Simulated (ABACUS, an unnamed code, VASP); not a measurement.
# How long does G₀W₀+BSE@PBE take for KCl?

The system is a crystal of composition KCl. A run at the G₀W₀+BSE@PBE level (2 atoms, 6×6×6 k mesh) needed 6.3 min in VASP, with 4 MPI ranks on an Intel Xeon Platinum 8488C (Sapphire Rapids).

Cell: 2 atoms, space group Fm-3m, edges of 4.450 Å, angles of 60°, 31.15 Å³ per atom. Single points, computed with VASP 6.6.1. Settings: no spin polarisation.

| Method | Basis | k mesh | Gap (eV) | Lowest direct exciton (eV) | Pressure (GPa) | Wall time | Hardware | Notes |
| --- | --- | --- | --- | --- | --- | --- | --- | --- |
| PBE | PAW (Cl, K_sv), 520 eV | 4×4×4 | 5.19 | – | 0.8 | 8.6 s | 1 MPI rank, Intel Xeon Platinum 8259CL (Cascade Lake) |  |
| r²SCAN | PAW (Cl, K_sv), 300 eV | 4×4×4 | 5.83 | – | – | 1.8 min | 1 MPI rank, AMD EPYC 9R45 (Zen 5) | also bands on a path |
| B3LYP | PAW (Cl, K_sv), 520 eV | 4×4×4 | 6.79 | – | 1.0 | 15 min | 1 MPI rank, Intel Xeon 6975P-C (Granite Rapids) | PRECFOCK = Fast; also bands on a path |
| HSE06 | PAW (Cl, K_sv), 520 eV | 4×4×4 | 6.50 | – | 0.5 | 8.5 min | 1 MPI rank, Intel Xeon Platinum 8375C (Ice Lake) | also fields on a grid |
| HSE06 | PAW (Cl, K_sv), 520 eV | 6×6×6 | 6.50 | – | 0.5 | 33 min | 1 × NVIDIA H100 + 1 MPI rank, AMD EPYC 7R13 (Zen 3) |  |
| PBE0 | PAW (Cl, K_sv), 520 eV | 4×4×4 | 7.25 | – | 0.4 | 7.9 min | 1 MPI rank, Intel Xeon Platinum 8259CL (Cascade Lake) |  |
| G₀W₀@PBE | PAW (Cl_GW, K_sv_GW), 500 eV | 4×4×4 | 7.99 | – | – | 99 s | 4 MPI ranks, AMD EPYC 9R45 (Zen 5) | 267 bands; screening to 150 eV; PRECFOCK = Fast |
| evGW₀@HSE03 | PAW (Cl_GW, K_sv_GW), 300 eV | 4×4×4 | 8.74 | – | – | 3.3 min | 4 MPI ranks, Intel Xeon 6975P-C (Granite Rapids) | 216 bands; screening to 130 eV; 4 iterations; PRECFOCK = Fast |
| evGW₀@PBE | PAW (Cl_GW, K_sv_GW), 500 eV | 4×4×4 | 8.50 | – | – | 4.2 min | 4 MPI ranks, Intel Xeon 6975P-C (Granite Rapids) | 267 bands; screening to 150 eV; 4 iterations; PRECFOCK = Fast |
| G₀W₀+BSE@PBE | PAW (Cl_GW, K_sv_GW), 260 eV | 6×6×6 | 7.84 | 6.75 | – | 6.3 min | 4 MPI ranks, Intel Xeon Platinum 8488C (Sapphire Rapids) | 108 bands; screening to 160 eV; BSE over 6 filled and 8 empty bands; PRECFOCK = Fast in GW |

No ratio to PBE is drawn for the higher levels, because of different hardware or settings or possibly different loads on the hosts. The gap is 1.60 eV wider with B3LYP than with PBE. The 7.99 eV of G₀W₀@PBE is a quasiparticle gap; its starting point has 5.19 eV. The exciton of G₀W₀+BSE@PBE is to be compared with that run's direct quasiparticle gap of 7.84 eV. The times of B3LYP, HSE06 (CPU), HSE06 (GPU) and PBE0 include a first step with PBE, which took 4.2 s, 14 s, 30 s and 13 s. Of the 6.3 min for G₀W₀+BSE@PBE, the GW step itself took 2.7 min and the BSE step took 3.5 min. A busy host probably lengthened the run of evGW₀@HSE03.

Another cell: 2 atoms, space group Fm-3m, edges of 4.447 Å, angles of 60°, 31.10 Å³ per atom. Single points, computed with the unnamed code. Settings: no spin polarisation.

| Method | Basis | k mesh | Gap (eV) | Pressure (GPa) | Correlation energy (eV/atom) | Hardware | Notes |
| --- | --- | --- | --- | --- | --- | --- | --- |
| PBE | PAW, 420 eV | 8×8×8 | 5.19 | 0.8 | – | 2 threads, AMD EPYC 7R13 (Zen 3) | also forces, stress and bands on a path |
| r²SCAN | PAW, 500 eV | 6×6×6 | 5.83 | 0.0 | – | 4 threads, Arm Neoverse N1 | also forces, stress and fields on a grid |
| HSE06 | PAW, 420 eV | 6×6×6 | 6.50 | 0.5 | – | 1 × NVIDIA H100 + 2 threads, AMD EPYC 7R13 (Zen 3) | also forces, stress and bands on a path |
| RPA@PBE | norm-conserving potentials, 850 eV | 4×4×4 | – | – | −12.966 | 1 × NVIDIA H100 + 2 threads, AMD EPYC 7R13 (Zen 3) | response to 425 eV, extrapolated; also fields on a grid |
| G₀W₀@PBE | PAW, 420 eV | 6×6×6 | 8.07 | – | – | 1 × NVIDIA H100 + 4 threads, AMD EPYC 7R13 (Zen 3) | 846 empty bands; screening to 300 eV; contour deformation |

No ratio to PBE is drawn for the higher levels, since the runs differ in hardware and settings. The 8.07 eV of G₀W₀@PBE is a quasiparticle gap; its starting point has 5.19 eV.

Starting cell: 2 atoms, space group Fm-3m, edges of 4.450 Å, angles of 60°, 31.15 Å³ per atom. Relaxations of cell and atoms, run with VASP 6.6.1. Settings: no spin polarisation.

| Method | Basis | k mesh | Relaxed volume (Å³/atom) | Gap (eV) | Wall time | Hardware | Notes |
| --- | --- | --- | --- | --- | --- | --- | --- |
| PBE | PAW (Cl, K_sv), 600 eV | 8×8×8 | 32.57 | 5.04 | 28 s | 1 MPI rank, Intel Xeon 6975P-C (Granite Rapids) |  |
| r²SCAN+rVV10 | PAW (Cl, K_sv), 550 eV | 6×6×6 | 30.34 | 5.82 | 6.7 min | 1 MPI rank, Intel Xeon |  |
| HF | PAW (Cl, K_sv), 600 eV | 4×4×4 | 34.98 | 12.88 | 7.5 min | 1 MPI rank, Intel Xeon Platinum 8488C (Sapphire Rapids) | PRECFOCK = Fast |
| B3LYP | PAW (Cl, K_sv), 600 eV | 4×4×4 | 32.82 | 6.60 | 5.1 min | 1 MPI rank, Intel Xeon 6975P-C (Granite Rapids) | PRECFOCK = Fast |

No ratio to PBE is drawn for r²SCAN+rVV10 or B3LYP, since the runs differ in hardware or settings. The time of r²SCAN+rVV10 includes a first relaxation with PBE, which took 18 s. The times of HF and B3LYP include a first step with PBE, which took 6.0 s and 3.9 s. A busy host probably lengthened the run of HF.

The cell is the same as at the start just above. Single points with stress, run with ABACUS 3.10.1. Settings: no spin polarisation.

| Method | Basis | k mesh | Gap (eV) | Pressure (GPa) | Hardware |
| --- | --- | --- | --- | --- | --- |
| PBE | SG15 ONCV 1.2 PBE, 1007 eV | 6×6×6 | 5.19 | 0.7 | 4 MPI ranks, Intel Xeon Platinum 8259CL (Cascade Lake) |
| r²SCAN | SG15 ONCV 1.2 PBE, 1170 eV | 4×4×4 | 5.74 | −0.1 | 4 MPI ranks, Intel Xeon Platinum 8375C (Ice Lake) |

Each step of the G₀W₀+BSE@PBE run was launched with `mpirun -np 4 vasp_std > vasp.out`.

Times are wall-clock times, each measured once on a host shared with other jobs, which makes it rough. Other jobs may have used the GPU too. The unnamed code was a development build of December 2026. Gaps are read on the k mesh, which can miss the band edges. The results hold for the settings shown, and need not be converged.
